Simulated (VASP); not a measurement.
# Hf4CoSi3O16: results and run times by method

The system is a supercell of composition Hf4CoSi3O16 with a charge of −1 per cell. A run at the HSE06 level (24 atoms, 1×1×1 shifted k mesh) needed 11 min in VASP, with 1 MPI rank on an AMD EPYC (Zen 5).

Cell: 24 atoms, edges of 6.647, 6.647 and 6.015 Å, angles of 90°, 11.07 Å³ per atom. Single points with forces, stress and populations, computed with VASP 6.6.1. Settings: plane waves to 520 eV with PAW (Co, Hf_pv, O, Si); spin-polarised; total moment held.
- PBE (1×1×1 mesh): 2.0 min with 1 MPI rank on an Intel Xeon; largest force 0.603 eV/Å, net moment 2.00 μB
- HSE06 (1×1×1 shifted mesh; PRECFOCK = Fast; symmetry off; also field gradients): 11 min with 1 MPI rank on an AMD EPYC (Zen 5); largest force 0.264 eV/Å, net moment 2.00 μB

No ratio is drawn from the two times, since the runs differ in hardware and settings. The time of HSE06 includes a first step with PBE, which took 2.0 min.

Each step of the HSE06 run was launched with `mpirun -np 1 vasp_std > vasp.out`.

Times are wall-clock times, each measured once on a shared host, where other jobs can slow it. The 1×1×1 mesh is coarse, and a denser one would cost more. The results hold for the settings shown, and need not be converged.
